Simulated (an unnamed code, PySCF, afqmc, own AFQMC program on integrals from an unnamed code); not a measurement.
NH3O: results and run times by method

NH3O (SMILES NO) has 5 atoms, and is taken here as neutral and with spin multiplicity 1.

Neighbour distances: N–O 1.43 Å, O–H 0.97 Å, N–H 1.02 Å. Single points, run with the unnamed code.

Method    Basis                     Energy (hartree)  Correlation energy (hartree)  Wall time  Hardware                                                Notes
PBE       STO-3G (13 functions)     −129.76218        –                             0.71 s     1 thread, Arm Neoverse V1
SVWN5     STO-3G (13 functions)     −128.88174        –                             0.48 s     1 thread, Arm Neoverse V1
r²SCAN    STO-3G (13 functions)     −129.86243        –                             1.6 s      1 thread, Arm Neoverse V1
HF        STO-3G (13 functions)     −129.25980        –                             0.08 s     1 thread, Arm Neoverse V1
HSE06     STO-3G (13 functions)     −129.78527        –                             0.89 s     1 thread, Arm Neoverse V1
PBE0      STO-3G (13 functions)     −129.79112        –                             0.68 s     1 thread, Arm Neoverse V1
ωB97M-V   STO-3G (13 functions)     −129.90864        –                             11 s       1 thread, Arm Neoverse V1
B2PLYP    STO-3G (13 functions)     −129.72449        –                             0.89 s     1 thread, Arm Neoverse V1                               2 frozen orbitals
MP2       STO-3G (13 functions)     −129.34145        −0.08165                      0.08 s     1 thread, Arm Neoverse V1                               2 frozen orbitals
RPA@PBE   STO-3G (13 functions)     −129.43535        −0.17968                      1.0 s      1 thread, Arm Neoverse V1                               2 frozen orbitals
CCSD(T)   STO-3G (13 functions)     −129.37141        −0.11161                      0.12 s     1 thread, Arm Neoverse V1                               2 frozen orbitals
CCSD(T)   def2-TZVP (80 functions)  −131.53051        −0.48578                      4.5 s      1 thread, Intel Xeon at 2.5 GHz (Skylake/Cascade Lake)  2 frozen orbitals
CCSDT     STO-3G (13 functions)     −129.37159        −0.11180                      0.16 s     1 thread, Arm Neoverse V1                               2 frozen orbitals
CCSDT(Q)  STO-3G (13 functions)     −129.37168        −0.11189                      0.18 s     1 thread, Arm Neoverse V1                               2 frozen orbitals
CCSDTQ    STO-3G (13 functions)     −129.37171        −0.11192                      2.6 s      1 thread, Arm Neoverse V1                               2 frozen orbitals
full CI   STO-3G (13 functions)     −129.37171        –                             0.54 s     1 thread, Arm Neoverse V1                               2 frozen orbitals

With matching settings and hardware, ωB97M-V/STO-3G took about 7.0 times as long as r²SCAN/STO-3G, and RPA@PBE/STO-3G about 0.63 times. A ratio under one can come from fewer iterations or a quieter host. No ratio to r²SCAN/STO-3G is drawn for the other higher levels, because of different hardware or settings or a very short run. CCSDTQ/STO-3G lies 0.30 millihartree below CCSD(T)/STO-3G.

Neighbour distances at the start: N–O 1.42 Å, O–H 0.96 Å, N–H 1.02 Å. Geometry optimisations, computed with the unnamed code.

Method     Basis                       Energy (hartree)  Correlation energy (hartree)  Dipole (D)  Wall time  Hardware                                                 Notes
PBE-D4     def2-TZVPP (104 functions)  −131.63531        –                             0.55        16 s       2 threads, Intel Xeon at 2.5 GHz (Skylake/Cascade Lake)
r²SCAN-D4  def2-TZVPP (104 functions)  −131.70682        –                             0.57        17 s       2 threads, Intel Xeon at 2.5 GHz (Skylake/Cascade Lake)
B3LYP-D4   def2-TZVPP (104 functions)  −131.78306        –                             0.59        13 s       2 threads, Intel Xeon at 2.5 GHz (Skylake/Cascade Lake)
B2PLYP     def2-TZVPP (104 functions)  −131.68356        –                             –           38 s       2 threads, Intel Xeon at 2.5 GHz (Skylake/Cascade Lake)  2 frozen orbitals
MP2        def2-TZVPP (104 functions)  −131.51376        −0.46545                      –           21 s       2 threads, Intel Xeon at 2.5 GHz (Skylake/Cascade Lake)  2 frozen orbitals
CCSD(T)    cc-pV(T+d)Z                 −131.53818        −0.49733                      –           2.4 min    4 threads, Intel Xeon at 2.5 GHz (Skylake/Cascade Lake)  2 frozen orbitals

No ratio to PBE-D4/def2-TZVPP is drawn for the higher levels, because of different hardware or settings or possibly different numbers of steps.

Neighbour distances: N–O 1.43 Å, O–H 0.97 Å, N–H 1.02 Å. Single points, run with PySCF 2.14.0.

Method    Basis                       Energy (hartree)  Correlation energy (hartree)  HOMO–LUMO gap (eV)  Dipole (D)  Notes
PBE       def2-TZVPP (104 functions)  −131.63350        –                             6.07                0.51
r²SCAN    def2-TZVPP (104 functions)  −131.70585        –                             7.18                0.54
B3LYP     def2-TZVPP (104 functions)  −131.78099        –                             7.90                0.57
B2PLYP    def2-TZVPP (104 functions)  −131.68298        –                             –                   –           2 frozen orbitals
MP2       STO-6G (13 functions)       −130.58502        −0.08270                      –                   –           2 frozen orbitals
CISD      STO-6G (13 functions)       −130.61041        −0.10809                      –                   –           2 frozen orbitals
CCSD(T)   def2-TZVPP (104 functions)  −131.54311        −0.49507                      –                   –           2 frozen orbitals
CCSDT(Q)  STO-3G (13 functions)       −129.37168        −0.11189                      –                   –           2 frozen orbitals

Neighbour distances: N–O 1.42 Å, O–H 0.96 Å, N–H 1.02 Å. Single point, computed with afqmc (an in-house AFQMC program). Settings: cc-pVDZ (43 functions); 14 correlated electrons; integrals made beforehand. AFQMC/HF (phaseless, with the HF trial state; statistical error 4.05 millihartree) result: energy −131.40228 hartree.

The AFQMC/HF/cc-pVDZ run was launched with:
    afqmc ham --method phaseless --trial hf --walkers 120 --populations 1 --least-time 40 --time-step 0.005 --steps-per-block 20 --equilibration-blocks 112 --max-blocks 600 --target-error 0.00135 --factor-cut 1e-05 --seed 9971 --taylor-order 6

Times are wall-clock times, each measured once on a host shared with other jobs, which makes it rough. The unnamed code was a development build of December 2026, and later builds may differ in speed. Unless noted, its times include a search for a lower state from other starts. Results belong to these settings; their convergence is not shown here.
